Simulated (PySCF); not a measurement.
# How long does PBE0 take for GdH10O5?

GdH10O5 has 16 atoms, and is taken here with a charge of +3 and with spin multiplicity 1. A run at the PBE0 level (153 basis functions) finished in 8.6 s in PySCF, on 4 threads of an Arm Neoverse V2, building on an earlier run.

Neighbour distances: Gd–O 2.33 to 2.36 Å, O–H 0.98 Å. Single points with forces, run with PySCF 2.14.0. Settings: Gd lcecp-1-SVP with ECP53, O def2-SVP, H def2-SVP (153 functions); density fitting; 7 f electrons in the core, outside the multiplicity; started from an earlier run. Each run used 4 threads of an Arm Neoverse V2.

| Method | Energy (hartree) | HOMO–LUMO gap (eV) | Wall time |
| --- | --- | --- | --- |
| BLYP | −416.76371 | 6.42 | 8.5 s |
| TPSS | −416.90355 | 6.73 | 14 s |
| PBE0 | −416.46778 | 9.24 | 8.6 s |
| TPSSh | −416.85916 | 7.83 | 15 s |

No ratio to BLYP is drawn for TPSS, PBE0 or TPSSh, because of a start from an earlier run.

The PBE0 run was launched with `OMP_NUM_THREADS=4 python run.py`.

Each time is the wall time of a single run on a host shared with other jobs, which makes it rough. Results belong to these settings; their convergence is not shown here.
